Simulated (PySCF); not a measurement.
# C6H7FO at 2 levels of theory: results, times and hardware

C6H7FO (SMILES C=CCC(=O)C=CF) has 15 atoms, and is taken here as neutral and with spin multiplicity 1. An NMR calculation at the PBE0/pcSseg-1 level (171 basis functions) finished in 30 s in PySCF, on 1 thread of an Intel Xeon Platinum 8488C (Sapphire Rapids). Every run below took under a minute.

Neighbour distances: C–F 1.33 Å, C–O 1.21 Å, C–C 1.32 to 1.51 Å, C–H 1.08 to 1.09 Å. NMR calculations with field gradients, computed with PySCF 2.14.0 (with in-house routines). Settings: density fitting. Each one ran with 1 thread of an Intel Xeon Platinum 8488C (Sapphire Rapids).

| Method | Basis | Mean C shielding (ppm) | Mean H shielding (ppm) | HOMO–LUMO gap (eV) | Wall time | Notes |
| --- | --- | --- | --- | --- | --- | --- |
| HSE06 | STO-3G (47 functions) | 134.0 | 27.96 | 5.03 | 11 s |  |
| PBE0 | pcSseg-1 (171 functions) | 51.8 | 26.46 | 5.67 | 30 s | also fields on a grid |

No cost ratio is given, since the runs differ in settings.

Each time is the wall time of a single run on a shared host, where other jobs can slow it. The results hold for the settings shown, and need not be converged.
